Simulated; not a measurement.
# CHAlNSe: results and run times by method

CHAlNSe (SMILES [Al][NH+]=C=[Se]) has 5 atoms, and is taken here with a charge of +1 and with spin multiplicity 1. A run at the CCSD(T)/def2-TZVP level (153 basis functions) needed 20 s, on 1 thread of an Intel Xeon 6975P-C (Granite Rapids).

Neighbour distances: C–Se 1.64 Å, Al–N 1.92 Å, C–N 1.28 Å, N–H 1.03 Å. Single points, computed with an electronic-structure code. Hardware for each run: 1 thread of an Intel Xeon 6975P-C (Granite Rapids).

| Method | Basis | Energy (hartree) | HOMO–LUMO gap (eV) | Wall time | Notes |
| --- | --- | --- | --- | --- | --- |
| r²SCAN-D4 | def2-SVP (83 functions) | −2736.63853 | 2.80 | 1.3 s | no search from other starts |
| HF | STO-3G (38 functions) | −2704.13670 | – | 0.18 s |  |

No ratio is drawn from the two times, since the runs differ in settings.

Another geometry was used too. Neighbour distances: C–Se 1.67 Å, Al–N 2.13 Å, C–N 1.26 Å, N–H 1.03 Å. Single point, run with an electronic-structure code. Settings: def2-TZVP (153 functions). CCSD(T) (16 frozen orbitals) took 20 s on 1 thread of an Intel Xeon 6975P-C (Granite Rapids). Result: energy −2735.15137 hartree, correlation energy −0.70179 hartree.

The CCSD(T)/def2-TZVP run was launched with `dft run input.yaml --threads 1 --pin off --max-ram 2610MiB --events-out events.jsonl --progress --plain --runs-dir runs`.

Times are wall-clock times, each measured once on a shared host, where other jobs can slow it. The times of the program are those of a development build of December 2026. Unless noted, its times include a search for a lower state from other starts. The results hold for the settings shown, and need not be converged.
